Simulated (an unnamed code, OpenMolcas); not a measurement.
How long does CCSD(T) take for GeSiH3OCl?

GeSiH3OCl (SMILES [SiH3][O][Ge][Cl]) has 7 atoms, and is taken here as neutral and with spin multiplicity 1. A run at the CCSD(T)/cc-pVDZ level (92 basis functions) needed 30 s in the unnamed code, on 1 thread of an Arm Neoverse V1.

Neighbour distances: Ge–Cl 2.21 Å, Ge–O 1.77 Å, Si–O 1.66 Å, Si–H 1.48 Å. Single points, run with the unnamed code. Settings: cc-pVDZ (92 functions). Hardware for each run: 1 thread of an Arm Neoverse V1.

Method    Energy (hartree)  Correlation energy (hartree)  HOMO–LUMO gap (eV)  Wall time  Notes
BLYP      −2903.82966       –                             3.69                11 s
PBE       −2903.05471       –                             3.72                11 s
r²SCAN    −2903.68698       –                             4.06                23 s
HF        −2900.48813       –                             11.11               5.4 s
B3LYP     −2903.87669       –                             5.19                14 s
HSE06     −2903.15773       –                             4.82                13 s
ωB97M-V   −2903.61445       –                             9.67                1.8 min
PBE-QIDH  −2902.57039       –                             –                   16 s       20 frozen orbitals
MP2       −2900.99838       −0.51025                      –                   6.6 s      20 frozen orbitals
RPA@PBE   −2901.28796       −0.85528                      –                   16 s       20 frozen orbitals
CCSD(T)   −2901.05571       −0.56758                      –                   30 s       20 frozen orbitals

On like hardware and at like settings, PBE-QIDH took about 1.5 times as long as PBE, MP2 about 0.63 times and RPA@PBE about 1.5 times. A ratio under one can come from fewer iterations or a quieter host. No ratio to PBE is drawn for CCSD(T), since the runs differ in settings. MP2 gives 90 % of the correlation energy of CCSD(T).

The geometry is the same as above. Single points, run with OpenMolcas 26.06. Settings: cc-pVDZ (92 functions). Each one ran with 1 thread of an Intel Xeon Platinum 8259CL (Cascade Lake).

Method   Energy (hartree)  Correlation energy (hartree)  HOMO–LUMO gap (eV)  Dipole (D)  Notes
PBE      −2903.05471       –                             3.72                1.29        also forces
r²SCAN   −2903.68686       –                             4.06                1.37        also forces
HF       −2900.48813       –                             11.11               1.66        also forces
PBE0     −2903.17458       –                             5.59                1.44        also forces
B2PLYP   −2903.04683       –                             –                   –           20 frozen orbitals
MP2      −2900.99838       −0.51025                      –                   –           20 frozen orbitals
CCSD(T)  −2901.05571       −0.56758                      –                   –           20 frozen orbitals

MP2 gives 90 % of the correlation energy of CCSD(T).

The CCSD(T) (unnamed code) run was launched with:
    dft run run.yaml --threads 1 --pin off --max-ram 3480MiB --events-out events.jsonl --progress --plain --runs-dir runs

Each time is the wall time of a single run on a shared host, where other jobs can slow it. The times of the unnamed code are those of a development build of December 2026. Unless noted, its times include a search for a lower state from other starts. Results belong to these settings; their convergence is not shown here.
